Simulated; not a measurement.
# SrRh6As4: results and run times by method

The system is a crystal of composition SrRh6As4. A relaxation of cell and atoms at the r²SCAN level (11 atoms, 5×5×8 k mesh) needed 67 s, on 4 threads of an Intel Xeon Platinum 8488C (Sapphire Rapids).

Starting cell: 11 atoms, space group P-6m2, edges of 7.214, 7.214 and 3.823 Å, angles of 90°, 90° and 120°, 15.66 Å³ per atom. Relaxations of cell and atoms, run with an electronic-structure code. Settings: no spin polarisation.

| Method | Basis | k mesh | Relaxed volume (Å³/atom) | Gap (eV) | Wall time | Hardware |
| --- | --- | --- | --- | --- | --- | --- |
| PBE | PAW, 420 eV | 3×3×4 | 16.20 | none | 95 s | 1 thread, Arm Neoverse V1 |
| r²SCAN | PAW (an earlier set), 500 eV | 5×5×8 | 15.84 | none | 67 s | 4 threads, Intel Xeon Platinum 8488C (Sapphire Rapids) |

No ratio is drawn from the two times, since the runs differ in hardware and settings.

The r²SCAN run was launched with `dft run input.yaml --threads 4 --pin off --max-ram 10240MiB --backend cpu --events-out ev --progress --plain --runs-dir out`.

Each time is the wall time of a single run on a host shared with other jobs, which makes it rough. The program was a development build of December 2026, and later builds may differ in speed. The results hold for the settings shown, and need not be converged.
